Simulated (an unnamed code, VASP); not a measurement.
The cost of calculations on VSi63

The system is a supercell of composition VSi63 with a charge of −1 per cell. A run at the HSE06 level (64 atoms, 1×1×1 shifted k mesh) took 34 s in the unnamed code, on one NVIDIA GB300 GPU and 8 threads of an Arm Neoverse V2.

Cell: 64 atoms, edges of 10.866 Å, angles of 90°, 20.04 Å³ per atom. Single point with forces, populations and analysis of states, computed with the unnamed code. Settings: plane waves to 420 eV with PAW; a 1×1×1 shifted k mesh; no spin polarisation; symmetry off. HSE06 took 34 s on one NVIDIA GB300 GPU and 8 threads of an Arm Neoverse V2. Result: gap 1.31 eV, largest force 0.314 eV/Å.

The cell is the same as above. Single point with forces and stress, run with VASP 6.6.1. Settings: plane waves to 400 eV with PAW (Si, V_sv); a 1×1×1 shifted k mesh; no spin polarisation; symmetry off; PBEsol. Result: no gap, largest force 0.022 eV/Å.

Times are wall-clock times, each measured once on a shared host, where other jobs can slow it. Other jobs may have used the GPU too. The unnamed code was a development build of December 2026, and later builds may differ in speed. Gaps lie between the cell's highest filled and lowest empty level on the k mesh. The 1×1×1 mesh is coarse, and a denser one would cost more. The results hold for the settings shown, and need not be converged.
